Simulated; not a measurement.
Timings for C4H8BF2N: r²SCAN, CCSD(T) and more

C4H8BF2N (SMILES CCC(=N)CB(F)F) has 16 atoms, and is taken here as neutral and with spin multiplicity 1. A run at the CCSD(T)/def2-SVP level (152 basis functions) took 41 s, on 4 threads of an Arm Neoverse V2. Every run below took under a minute.

Neighbour distances include: B–F 1.33 to 1.34 Å, C–N 1.28 Å, C–C 1.51 to 1.53 Å, B–C 1.57 Å. Single points, computed with an electronic-structure code. Hardware for each run: 4 threads of an Arm Neoverse V2.

Method   Basis                       Energy (hartree)  Correlation energy (hartree)  Wall time  Notes
MP2      def2-TZVPP (360 functions)  −435.91637        −1.47099                      8.7 s      8 frozen orbitals
CCSD(T)  def2-SVP (152 functions)    −435.19998        −1.26636                      41 s       8 frozen orbitals

No cost ratio is given, since the runs differ in settings.

Another geometry was used too. Neighbour distances include: B–F 1.31 to 1.32 Å, C–N 1.26 Å, C–C 1.51 to 1.53 Å, B–C 1.58 Å. Single point, computed with an electronic-structure code. Settings: def2-SVP (152 functions); no search from other starts. r²SCAN-D4 took 1.7 s on 4 threads of an Arm Neoverse V2. Result: energy −436.09458 hartree.

The CCSD(T)/def2-SVP run was launched with:
    dft run input.yaml --threads 4 --pin off --max-ram 7830MiB --events-out events.jsonl --progress --plain --runs-dir runs

Each time is the wall time of a single run on a shared host, where other jobs can slow it. The times of the program are those of a development build of December 2026. Unless noted, its times include a search for a lower state from other starts. Results belong to these settings; their convergence is not shown here.
